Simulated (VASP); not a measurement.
# The cost of calculations on NaBa2CuO6

The system is a crystal of composition NaBa2CuO6. A run at the HSE06 level (10 atoms, 2×2×2 k mesh) needed 5.9 min in VASP, with 1 MPI rank on an Intel Xeon. Every run below took under ten minutes.

Cell: 10 atoms, space group Fm-3m, edges of 5.781 Å, angles of 60°, 13.66 Å³ per atom. Single points with forces, stress and fields on a grid, run with VASP 6.6.1. Settings: no spin polarisation.
- PBE (plane waves to 600 eV with PAW (Ba_sv, Cu, Na_pv, O); 7×7×7 mesh): 4.4 min with 1 MPI rank on an Intel Xeon Platinum 8481C (Sapphire Rapids); no gap, pressure 5.9 GPa, largest force 0.540 eV/Å
- HSE06 (plane waves to 520 eV with PAW (Ba_sv, Cu, Na_pv, O); 2×2×2 mesh; PRECFOCK = Fast): 5.9 min with 1 MPI rank on an Intel Xeon; no gap, pressure 1.9 GPa, largest force 0.071 eV/Å

No cost ratio is given, since the runs differ in hardware and settings. The time of HSE06 includes a first step with PBE, which took 54 s.

Each step of the HSE06 run was launched with `mpirun -np 1 vasp_std > vasp.out`.

Each time is the wall time of a single run on a shared host, where other jobs can slow it. The 2×2×2 mesh is coarse, and a denser one would cost more. The results hold for the settings shown, and need not be converged.
